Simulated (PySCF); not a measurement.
# How long does PBE0 take for C2H6NO?

C2H6NO (SMILES C[NH2+]C=O) has 10 atoms, and is taken here with a charge of +1 and with spin multiplicity 1. An NMR calculation at the PBE0/pcSseg-1 level (98 basis functions) finished in 7.3 s in PySCF, on 1 thread of an AMD EPYC 7R43 (Zen 3).

Neighbour distances: C–O 1.17 Å, C–N 1.49 to 1.54 Å, N–H 1.03 Å, C–H 1.10 to 1.11 Å. NMR calculation, run with PySCF 2.14.0 (with in-house routines). Settings: pcSseg-1 (98 functions); density fitting. PBE0 took 7.3 s on 1 thread of an AMD EPYC 7R43 (Zen 3). Result: mean C shielding 91.5 ppm, mean H shielding 26.39 ppm, HOMO–LUMO gap 7.80 eV.

The geometry is the same as above. Single point, computed with PySCF 2.14.0 (with in-house routines). Settings: def2-TZVP (160 functions); density fitting; continuum solvent, water. ωB97X-D3(BJ) took 9.1 s on 1 thread of an AMD EPYC 7R43 (Zen 3). Result: energy −209.78811 hartree, HOMO–LUMO gap 12.85 eV.

Each time is the wall time of a single run on a shared host, where other jobs can slow it. The results hold for the settings shown, and need not be converged.
